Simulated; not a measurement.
# Timings for C2H5F3GeO: PBEsol and PBE0

C2H5F3GeO (SMILES CC[O][Ge]([F])([F])[F]) has 12 atoms, and is taken here as neutral and with spin multiplicity 3, which need not be its ground state. A run at the PBE0/def2-SVPD level (210 basis functions) finished in 25 s, on 2 threads of an Intel Xeon Platinum 8375C (Ice Lake). Every run below took under a minute.

Neighbour distances include: Ge–F 1.70 to 1.71 Å, Ge–O 1.73 Å, C–O 1.43 Å, C–C 1.51 Å. Single point, computed with an electronic-structure code. Settings: def2-SVPD (210 functions); unrestricted. PBE0 took 25 s on 2 threads of an Intel Xeon Platinum 8375C (Ice Lake). Result: energy −2529.57474 hartree.

Another geometry was used too. Neighbour distances include: Ge–F 1.70 to 1.71 Å, Ge–O 1.72 Å, C–O 1.44 Å, C–C 1.50 Å. Single point with forces, computed with an electronic-structure code. Settings: pcseg-2 (293 functions); unrestricted. PBEsol-D3(BJ)-ATM took 25 s on 4 threads of an Arm Neoverse V1. Result: energy −2527.40340 hartree, dipole 7.19 D.

The PBE0/def2-SVPD run was launched with `dft run input.yaml --threads 2 --pin off --max-ram 6090MiB --events-out events.jsonl --progress --plain --runs-dir runs`.

Each time is the wall time of a single run on a host shared with other jobs, which makes it rough. The times of the program are those of a development build of December 2026. Unless noted, its times include a search for a lower state from other starts. Results belong to these settings; their convergence is not shown here.
